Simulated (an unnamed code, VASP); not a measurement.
How long does r²SCAN take for Ca2HgI?

The system is a crystal of composition Ca2HgI. A run at the r²SCAN level (4 atoms, 9×9×9 k mesh) needed 12 min in VASP, with 1 MPI rank on an Intel Xeon.

Cell: 4 atoms, space group R-3m, edges of 4.418, 4.418 and 7.889 Å, angles of 73.7°, 90° and 60°, 31.54 Å³ per atom. Single point with forces, stress, bands on a path, DOS, Bader charges, populations and fields on a grid, computed with the unnamed code. Settings: plane waves to 420 eV with fully relativistic PAW; a 6×6×6 k mesh; noncollinear spin; started from an earlier run; PBE+SOC. Result: no gap, pressure 3.5 GPa, largest force 0.996 eV/Å.

The forces show that the atoms are well away from equilibrium.

Another cell: 4 atoms, space group R-3m, edges of 4.377, 4.377 and 7.926 Å, angles of 74°, 106° and 120°, 31.16 Å³ per atom. Single point with forces and stress, computed with VASP 6.6.1. Settings: plane waves to 550 eV with PAW (Ca_sv, Hg, I); a 9×9×9 k mesh; no spin polarisation. r²SCAN took 12 min with 1 MPI rank on an Intel Xeon. Result: no gap, pressure 4.5 GPa, largest force 1.433 eV/Å.

The forces show that the atoms are well away from equilibrium. The time of r²SCAN includes a first step with PBE, which took 3.5 min.

Each step of the r²SCAN run was launched with:
    mpirun -np 1 vasp_std > vasp.out

Times are wall-clock times, each measured once on a host shared with other jobs, which makes it rough. Results belong to these settings; their convergence is not shown here.
